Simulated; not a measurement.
Timings for C4H5BrO3: r²SCAN, CCSD(T) and more

C4H5BrO3 (SMILES O=C1OCC(Br)CO1) has 13 atoms, and is taken here as neutral and with spin multiplicity 1. A run at the CCSD(T)/def2-SVP level (155 basis functions) finished in 72 s, on 4 threads of an Arm Neoverse V1. Every run below took under five minutes.

Neighbour distances: C–Br 1.95 Å, C–O 1.19 to 1.43 Å, C–C 1.51 Å, C–H 1.10 Å. Single points, computed with an electronic-structure code. Hardware for each run: 4 threads of an Arm Neoverse V1.

Method   Basis                       Energy (hartree)  Correlation energy (hartree)  Wall time  Notes
MP2      def2-TZVPP (335 functions)  −2953.15969       −1.61337                      13 s       16 frozen orbitals
CCSD(T)  def2-SVP (155 functions)    −2952.16464       −1.38095                      72 s       16 frozen orbitals

No ratio is drawn from the two times, since the runs differ in settings.

Another geometry was used too. Neighbour distances: C–Br 1.94 Å, C–O 1.19 to 1.42 Å, C–C 1.52 Å, C–H 1.09 to 1.10 Å. Single point, run with an electronic-structure code. Settings: def2-SVP (155 functions); no search from other starts. r²SCAN-D4 took 2.5 s on 4 threads of an Arm Neoverse V1. Result: energy −2954.46597 hartree.

The CCSD(T)/def2-SVP run was launched with:
    dft run input.yaml --threads 4 --pin off --max-ram 7830MiB --events-out events.jsonl --progress --plain --runs-dir runs

Times are wall-clock times, each measured once on a host shared with other jobs, which makes it rough. The times of the program are those of a development build of December 2026. Unless noted, its times include a search for a lower state from other starts. The results hold for the settings shown, and need not be converged.
